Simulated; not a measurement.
# How long does r²SCAN take for C5H3BrClF?

C5H3BrClF (SMILES FCC#CC(Br)=CCl) has 11 atoms, and is taken here as neutral and with spin multiplicity 1. A run at the r²SCAN-D4/def2-SVP level (149 basis functions) finished in 2.0 s, on 4 threads of an Arm Neoverse V1. Every run below took under ten seconds.

Neighbour distances include: C–Br 1.91 Å, C–Cl 1.71 Å, C–F 1.38 Å, C–C 1.20 to 1.45 Å. Single points, run with an electronic-structure code. Hardware for each run: 4 threads of an Arm Neoverse V1.
- r²SCAN-D4 (def2-SVP, 149 functions; no search from other starts): 2.0 s; energy −3325.56382 hartree
- HF (STO-3G, 60 functions): 0.28 s; energy −3285.92422 hartree

No ratio is drawn from the two times, since the runs differ in settings.

The r²SCAN-D4/def2-SVP run was launched with `dft run input.yaml --threads 4 --pin off --max-ram 7830MiB --events-out events.jsonl --progress --plain --runs-dir runs`.

Each time is the wall time of a single run on a host shared with other jobs, which makes it rough. The program was a development build of December 2026, and later builds may differ in speed. Unless noted, its times include a search for a lower state from other starts. The results hold for the settings shown, and need not be converged.
